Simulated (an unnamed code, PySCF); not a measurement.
# How long does PBE0 take for C8H8O?

C8H8O (SMILES OC12C=CC3C(C=C1)C32) has 17 atoms, and is taken here as neutral and with spin multiplicity 1. An NMR calculation at the PBE0/pcSseg-1 level (193 basis functions) needed 24 s in PySCF, on 1 thread of an Intel Xeon Platinum 8581C (Emerald Rapids).

Neighbour distances: C–O 1.39 Å, C–C 1.33 to 1.56 Å, O–H 0.96 Å, C–H 1.07 to 1.08 Å. Single points, computed with the unnamed code. Hardware for each run: 4 threads of an Intel Xeon Platinum 8488C (Sapphire Rapids).
- r²SCAN-D4 (def2-SVP, 166 functions; no search from other starts): energy −384.30150 hartree
- HF (STO-3G, 53 functions): energy −377.64110 hartree

Another geometry was used too. Neighbour distances: C–O 1.39 Å, C–C 1.35 to 1.60 Å, O–H 0.96 Å, C–H 1.09 Å. NMR calculation, computed with PySCF 2.14.0 (with in-house routines). Settings: pcSseg-1 (193 functions); density fitting. PBE0 took 24 s on 1 thread of an Intel Xeon Platinum 8581C (Emerald Rapids). Result: mean C shielding 85.8 ppm, mean H shielding 27.31 ppm, HOMO–LUMO gap 6.61 eV.

The r²SCAN-D4/def2-SVP run was launched with `dft run input.yaml --threads 4 --pin off --max-ram 8700MiB --events-out events.jsonl --progress --plain --runs-dir runs`.

Times are wall-clock times, each measured once on a shared host, where other jobs can slow it. The unnamed code was a development build of December 2026. Results belong to these settings; their convergence is not shown here.
